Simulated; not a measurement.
# The cost of calculations on C3H9As

C3H9As has 13 atoms, and is taken here with a charge of +1 and with spin multiplicity 2. A run at the PBE0-D4/def2-TZVP level (195 basis functions) took 6.0 s, on 4 threads of an Arm Neoverse V1, building on an earlier run.

Neighbour distances: C–As 2.01 Å, C–C 1.53 Å, As–H 1.53 Å, C–H 1.10 Å. Single points, run with an electronic-structure code. Settings: def2-TZVP (195 functions); unrestricted; no search from other starts; started from an earlier run. Each one ran with 4 threads of an Arm Neoverse V1.

| Method | Energy (hartree) | Wall time |
| --- | --- | --- |
| PBE-D4 | −2354.80535 | 3.7 s |
| r²SCAN-D4 | −2355.22290 | 9.5 s |
| PBE0-D4 | −2354.89093 | 6.0 s |

No ratio to PBE-D4 is drawn for r²SCAN-D4 or PBE0-D4, because of a start from an earlier run.

The PBE0-D4 run was launched with `dft run in.yaml --threads 4 --pin off --events-out ev --progress --plain --max-ram 3916MiB`.

Each time is the wall time of a single run on a host shared with other jobs, which makes it rough. The times of the program are those of a development build of December 2026. The results hold for the settings shown, and need not be converged.
